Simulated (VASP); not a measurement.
# Timings for BaY2NiO5: PBE and r²SCAN

The system is a disordered cell of composition BaY2NiO5. A run at the r²SCAN level (9 atoms, 3×4×4 k mesh) needed 16 min in VASP, with 1 MPI rank on an Intel Xeon.

Cell: 9 atoms, edges of 5.793, 5.441 and 4.604 Å, angles of 97.1°, 82.1° and 78.5°, 15.47 Å³ per atom. Single point with forces and stress, run with VASP 6.6.1. Settings: plane waves to 580 eV with PAW (Ba_sv, Ni, O, Y_sv); a 3×4×4 k mesh; no spin polarisation. r²SCAN took 16 min with 1 MPI rank on an Intel Xeon. Result: no gap, pressure 9.9 GPa, largest force 7.171 eV/Å.

The forces show that the atoms are well away from equilibrium. The time of r²SCAN includes a first step with PBE, which took 4.4 min.

Another structure of this composition: 9 atoms, edges of 5.911, 4.122 and 5.539 Å, angles of 83.3°, 84.1° and 90°, 14.81 Å³ per atom. Single point with forces, stress and populations, run with VASP 6.6.1. Settings: plane waves to 520 eV with PAW (Ba_sv, Ni, O, Y_sv); a 3×5×4 shifted k mesh; spin-polarised. PBE+U (U = 5.31 eV on Ni) took 15 min with 1 MPI rank on an AMD EPYC (Zen 5). Result: no gap, pressure 11.9 GPa, largest force 5.358 eV/Å, net moment 0.81 μB.

The forces show that the atoms are well away from equilibrium.

Each step of the r²SCAN run was launched with `mpirun -np 1 vasp_std > vasp.out`.

Each time is the wall time of a single run on a shared host, where other jobs can slow it. Results belong to these settings; their convergence is not shown here.
